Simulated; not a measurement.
# The cost of calculations on CH6BLiSi

CH6BLiSi has 10 atoms, and is taken here as neutral and with spin multiplicity 1. A run at the CCSD(T)/def2-TZVPP level (207 basis functions) finished in 64 s, on 2 threads of an Arm Neoverse V2. Every run below took under five minutes.

Neighbour distances include: B–Si 1.95 Å, Li–Si 2.37 Å, B–C 1.56 Å, Li–C 2.19 Å. Single points, computed with an electronic-structure code. Settings: def2-TZVPP (207 functions). Hardware for each run: 2 threads of an Arm Neoverse V2.
- PBE-D4: 2.5 s; energy −363.23166 hartree
- r²SCAN-D4: 5.0 s; energy −363.42795 hartree
- B3LYP-D4: 3.0 s; energy −363.55505 hartree
- PBE0-D4: 3.1 s; energy −363.27679 hartree, HOMO–LUMO gap 2.28 eV
- ωB97M-V: 11 s; energy −363.42010 hartree
- CCSD(T) (7 frozen orbitals): 64 s; energy −362.87226 hartree, correlation energy −0.53301 hartree

On like hardware and at like settings, r²SCAN-D4 took about 2.0 times as long as PBE-D4, ωB97M-V about 4.5 times and CCSD(T) about 26 times.

The CCSD(T) run was launched with `dft run in.yaml --threads 2 --pin off --events-out ev --progress --plain --max-ram 4352MiB`.

Each time is the wall time of a single run on a host shared with other jobs, which makes it rough. The times of the program are those of a development build of December 2026. Unless noted, its times include a search for a lower state from other starts. Results belong to these settings; their convergence is not shown here.
